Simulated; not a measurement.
The cost of calculations on CoGa2S4

The system is a crystal of composition CoGa2S4. A run at the r²SCAN level (7 atoms, 7×7×7 k mesh) needed 2.8 min, on 4 threads of an Arm Neoverse V2. Every run below took under five minutes.

Cell: 7 atoms, space group I-4, edges of 6.453 Å, angles of 131.6°, 131.6° and 70.9°, 21.03 Å³ per atom. Single points with forces and stress, computed with an electronic-structure code. Settings: a 7×7×7 k mesh; spin-polarised.

Method  Basis        Gap (eV)  Pressure (GPa)  Largest force (eV/Å)  Net moment (μB)  Wall time  Hardware                    Notes
PBE     PAW, 420 eV  0.60      0.2             0.006                 3.00             23 s       4 threads, Arm Neoverse V2
PBEsol  PAW, 420 eV  0.42      −3.2            0.175                 3.00             34 s       4 threads, Arm Neoverse V1
r²SCAN  PAW, 500 eV  1.43      −1.5            –                     3.00             2.8 min    4 threads, Arm Neoverse V2  also DOS

No ratio to PBE is drawn for r²SCAN, since the runs differ in settings.

The r²SCAN run was launched with:
    dft run input.yaml --threads 4 --pin off --max-ram 11264MiB --backend cpu --events-out ev --progress --plain --runs-dir out

Each time is the wall time of a single run on a host shared with other jobs, which makes it rough. The program was a development build of December 2026, and later builds may differ in speed. With spin, its times can include a search for a lower state. Gaps are read on the k mesh, which can miss the band edges. Some runs may not have reached the lowest state. The results hold for the settings shown, and need not be converged.
